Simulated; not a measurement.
# What HF and r²SCAN cost for CH2NSe

CH2NSe has 5 atoms, and is taken here as neutral and with spin multiplicity 2. A run at the r²SCAN-D4/def2-SVP level (70 basis functions) finished in 18 s, on 1 thread of an Arm Neoverse V2. Every run below took under a minute.

Neighbour distances: C–N 1.14 Å, Se–H 1.44 Å, C–H 1.06 Å. No bond of normal length joins CHN and HSe, which come within 1.99 Å. Single points, computed with an electronic-structure code. Settings: unrestricted. Each run used 1 thread of an Arm Neoverse V2.
- r²SCAN-D4 (def2-SVP, 70 functions; no search from other starts): 18 s; energy −2495.10538 hartree
- HF (STO-3G, 30 functions): 0.91 s; energy −2465.77215 hartree

No cost ratio is given, since the runs differ in settings.

The r²SCAN-D4/def2-SVP run was launched with `dft run input.yaml --threads 1 --pin off --max-ram 2610MiB --events-out events.jsonl --progress --plain --runs-dir runs`.

Each time is the wall time of a single run on a shared host, where other jobs can slow it. The times of the program are those of a development build of December 2026. Unless noted, its times include a search for a lower state from other starts. Results belong to these settings; their convergence is not shown here.
